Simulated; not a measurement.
# How long does CCSD(T) take for C3H3ClO?

C3H3ClO (SMILES C#CC(O)Cl) has 8 atoms, and is taken here as neutral and with spin multiplicity 1. A run at the CCSD(T)/def2-TZVPP level (208 basis functions) finished in 1.7 min, on 2 threads of an Arm Neoverse V2. Every run below took under five minutes.

Neighbour distances include: C–Cl 1.82 Å, C–O 1.37 Å, C–C 1.20 to 1.45 Å, O–H 0.96 Å. Single points, computed with an electronic-structure code. Hardware for each run: 2 threads of an Arm Neoverse V2.

| Method | Basis | Energy (hartree) | Correlation energy (hartree) | HOMO–LUMO gap (eV) | Dipole (D) | Wall time | Notes |
| --- | --- | --- | --- | --- | --- | --- | --- |
| LDA | def2-TZVPP (208 functions) | −648.46479 | – | 5.47 | – | 1.4 s |  |
| BLYP-D4 | def2-TZVPP (208 functions) | −651.51516 | – | 5.52 | – | 2.8 s |  |
| B97M-V | def2-TZVPP (208 functions) | −651.41654 | – | 6.22 | – | 12 s |  |
| r²SCAN-D4 | def2-TZVPP (208 functions) | −651.42085 | – | 6.07 | 2.03 | 6.5 s | also forces |
| BHLYP-D4 | def2-TZVPP (208 functions) | −651.45198 | – | 10.24 | – | 3.4 s |  |
| HSE06-D4 | def2-TZVPP (208 functions) | −651.17051 | – | 7.15 | – | 3.7 s |  |
| PBE0-D4 | def2-TZVPP (208 functions) | −651.18829 | – | 7.94 | – | 3.2 s |  |
| PBE-QIDH | def2-TZVPP (208 functions) | −651.06911 | – | – | – | 6.5 s | 9 frozen orbitals |
| MP2 | def2-QZVPP (388 functions) | −650.70664 | −0.96351 | – | – | 19 s | 9 frozen orbitals |
| RPA@PBE | def2-TZVPP (208 functions) | −651.07877 | −1.40985 | – | – | 5.5 s | 9 frozen orbitals |
| CCSD(T) | def2-TZVPP (208 functions) | −650.68719 | −0.96499 | – | – | 1.7 min | 9 frozen orbitals |

On like hardware and at like settings, PBE-QIDH/def2-TZVPP took about 4.7 times as long as LDA/def2-TZVPP, RPA@PBE/def2-TZVPP about 3.9 times and CCSD(T)/def2-TZVPP about 75 times. No ratio to LDA/def2-TZVPP is drawn for r²SCAN-D4/def2-TZVPP or MP2/def2-QZVPP, since the runs differ in settings.

The CCSD(T)/def2-TZVPP run was launched with `dft run in.yaml --threads 2 --pin off --events-out ev --progress --plain --max-ram 4352MiB`.

Each time is the wall time of a single run on a host shared with other jobs, which makes it rough. The times of the program are those of a development build of December 2026. Unless noted, its times include a search for a lower state from other starts. The results hold for the settings shown, and need not be converged.
